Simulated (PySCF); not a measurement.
# Timings for C6H10S: BHandHLYP and PBE0

C6H10S (SMILES CSC1=CCCC1) has 17 atoms, and is taken here as neutral and with spin multiplicity 1. An NMR calculation at the PBE0/def2-SVPD level (227 basis functions) took 21 s in PySCF, on 1 thread of an Intel Xeon Platinum 8375C (Ice Lake). Every run below took under a minute.

Neighbour distances: C–S 1.75 to 1.81 Å, C–C 1.33 to 1.54 Å, C–H 1.07 to 1.09 Å. NMR calculations, run with PySCF 2.14.0 (with in-house routines). Settings: density fitting. Each one ran with 1 thread of an Intel Xeon Platinum 8375C (Ice Lake).

| Method | Basis | Mean C shielding (ppm) | Mean H shielding (ppm) | HOMO–LUMO gap (eV) | Wall time | Notes |
| --- | --- | --- | --- | --- | --- | --- |
| BHandHLYP | pcSseg-1 (176 functions) | 120.1 | 29.35 | 8.70 | 22 s |  |
| PBE0 | def2-SVPD (227 functions) | 132.2 | 29.07 | 6.54 | 21 s | continuum solvent, methanol |

No ratio is drawn from the two times, since the runs differ in settings.

Times are wall-clock times, each measured once on a host shared with other jobs, which makes it rough. Results belong to these settings; their convergence is not shown here.
